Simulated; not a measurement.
# GaGeNH3F: results and run times by method

GaGeNH3F has 7 atoms, and is taken here as neutral and with spin multiplicity 1. A run at the r²SCAN-D4/def2-SVP level (107 basis functions) took 1.1 s, on 2 threads of an Intel Xeon 6975P-C (Granite Rapids). Every run below took under ten seconds.

Neighbour distances: Ge–F 2.09 Å, Ge–N 1.75 Å, Ga–N 2.14 Å, N–H 1.01 Å. No bond of normal length joins GaGeNHF, H and H, which come within 0.80 Å. Single points, run with an electronic-structure code. Hardware for each run: 2 threads of an Intel Xeon 6975P-C (Granite Rapids).

| Method | Basis | Energy (hartree) | HOMO–LUMO gap (eV) | Wall time | Notes |
| --- | --- | --- | --- | --- | --- |
| r²SCAN-D4 | def2-SVP (107 functions) | −4157.57184 | 3.23 | 1.1 s | no search from other starts |
| HF | STO-3G (49 functions) | −4106.05275 | – | 0.72 s |  |

No cost ratio is given, since the runs differ in settings.

The r²SCAN-D4/def2-SVP run was launched with `dft run input.yaml --threads 2 --pin off --max-ram 4350MiB --events-out events.jsonl --progress --plain --runs-dir runs`.

Times are wall-clock times, each measured once on a shared host, where other jobs can slow it. The program was a development build of December 2026, and later builds may differ in speed. Unless noted, its times include a search for a lower state from other starts. Results belong to these settings; their convergence is not shown here.
